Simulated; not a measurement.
Timings for GeHBrF: PBE, CCSD(T) and more

GeHBrF has 4 atoms, and is taken here with a charge of +1 and with spin multiplicity 1. A run at the CCSD(T)/def2-TZVPP level (141 basis functions) needed 47 s, on 2 threads of an Arm Neoverse V1.

Neighbour distances: Ge–Br 2.22 Å, F–H 0.93 Å. No bond of normal length joins HF and GeBr, which come within 2.33 Å. Single points, computed with an electronic-structure code. Settings: def2-TZVPP (141 functions). Hardware for each run: 2 threads of an Arm Neoverse V1.

Method     Energy (hartree)  Correlation energy (hartree)  HOMO–LUMO gap (eV)  Wall time  Notes
PBE-D4     −4750.62242       –                             –                   2.3 s
r²SCAN-D4  −4751.33884       –                             –                   4.5 s
B3LYP-D4   −4751.49124       –                             –                   3.7 s
PBE0-D4    −4750.75537       –                             5.77                3.8 s
ωB97M-V    −4751.12832       –                             –                   10 s
CCSD(T)    −4748.40807       −0.77612                      –                   47 s       19 frozen orbitals

At the same numerical settings on the same kind of machine, r²SCAN-D4 took about 1.9 times as long as PBE-D4, ωB97M-V about 4.3 times and CCSD(T) about 20 times.

The CCSD(T) run was launched with:
    dft run in.yaml --threads 2 --pin off --events-out ev --progress --plain --max-ram 4352MiB

Times are wall-clock times, each measured once on a shared host, where other jobs can slow it. The times of the program are those of a development build of December 2026. Unless noted, its times include a search for a lower state from other starts. The results hold for the settings shown, and need not be converged.
